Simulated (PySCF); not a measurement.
What PBE0 and B3LYP cost for C5H3F3O2S2

C5H3F3O2S2 (SMILES O=S(=O)(c1cccs1)C(F)(F)F) has 15 atoms, and is taken here as neutral and with spin multiplicity 1. An NMR calculation at the B3LYP/pcSseg-2 level (488 basis functions) took 96 s in PySCF, on 2 threads of an AMD EPYC 7B13 (Zen 3). Every run below took under five minutes.

Neighbour distances include: S–O 1.45 Å, C–S 1.71 to 1.86 Å, C–F 1.32 Å, C–C 1.38 to 1.42 Å. NMR calculations, run with PySCF 2.14.0 (with in-house routines). Settings: density fitting.

Method  Basis                     Mean C shielding (ppm)  Mean H shielding (ppm)  HOMO–LUMO gap (eV)  Wall time  Hardware                                       Notes
B3LYP   pcSseg-2 (488 functions)  35.7                    23.66                   5.60                96 s       2 threads, AMD EPYC 7B13 (Zen 3)
PBE0    pcSseg-1 (233 functions)  45.2                    23.28                   6.04                37 s       1 thread, Intel Xeon 6975P-C (Granite Rapids)  continuum solvent, chloroform

No cost ratio is given, since the runs differ in hardware and settings.

Each time is the wall time of a single run on a host shared with other jobs, which makes it rough. Results belong to these settings; their convergence is not shown here.
